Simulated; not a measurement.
How long does r²SCAN take for CH4OSZn?

CH4OSZn has 8 atoms, and is taken here as neutral and with spin multiplicity 1. A run at the r²SCAN-D4/def2-SVP level (97 basis functions) finished in 1.9 s, on 2 threads of an Arm Neoverse V1. Every run below took under ten seconds.

Neighbour distances: Zn–O 2.13 Å, C–O 1.23 Å, S–H 1.33 to 1.34 Å, C–H 1.09 Å. No bond of normal length joins CH2OZn and H2S, which come within 2.82 Å. Single points, run with an electronic-structure code. Hardware for each run: 2 threads of an Arm Neoverse V1.

Method     Basis                    Energy (hartree)  Wall time  Notes
r²SCAN-D4  def2-SVP (97 functions)  −2292.69136       1.9 s      no search from other starts
HF         STO-3G (41 functions)    −2263.83849       2.3 s

No cost ratio is given, since the runs differ in settings.

The r²SCAN-D4/def2-SVP run was launched with:
    dft run input.yaml --threads 2 --pin off --max-ram 4350MiB --events-out events.jsonl --progress --plain --runs-dir runs

Times are wall-clock times, each measured once on a host shared with other jobs, which makes it rough. The program was a development build of December 2026, and later builds may differ in speed. Unless noted, its times include a search for a lower state from other starts. Results belong to these settings; their convergence is not shown here.
